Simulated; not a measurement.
# What HF and r²SCAN cost for C3H9AlF3N

C3H9AlF3N has 17 atoms, and is taken here as neutral and with spin multiplicity 1. A run at the r²SCAN-D4/def2-SVP level (161 basis functions) finished in 2.6 s, on 4 threads of an Arm Neoverse V1.

Neighbour distances include: Al–F 2.08 Å, Al–N 2.07 Å, Al–C 1.99 to 2.06 Å, C–F 1.37 to 1.47 Å. Single points, computed with an electronic-structure code. Each one ran with 4 threads of an Arm Neoverse V1.
- r²SCAN-D4 (def2-SVP, 161 functions; no search from other starts): 2.6 s; energy −715.76275 hartree
- HF (STO-3G, 53 functions): 0.24 s; energy −704.35749 hartree

No ratio is drawn from the two times, since the runs differ in settings.

The r²SCAN-D4/def2-SVP run was launched with `dft run input.yaml --threads 4 --pin off --max-ram 7830MiB --events-out events.jsonl --progress --plain --runs-dir runs`.

Times are wall-clock times, each measured once on a host shared with other jobs, which makes it rough. The times of the program are those of a development build of December 2026. Unless noted, its times include a search for a lower state from other starts. The results hold for the settings shown, and need not be converged.
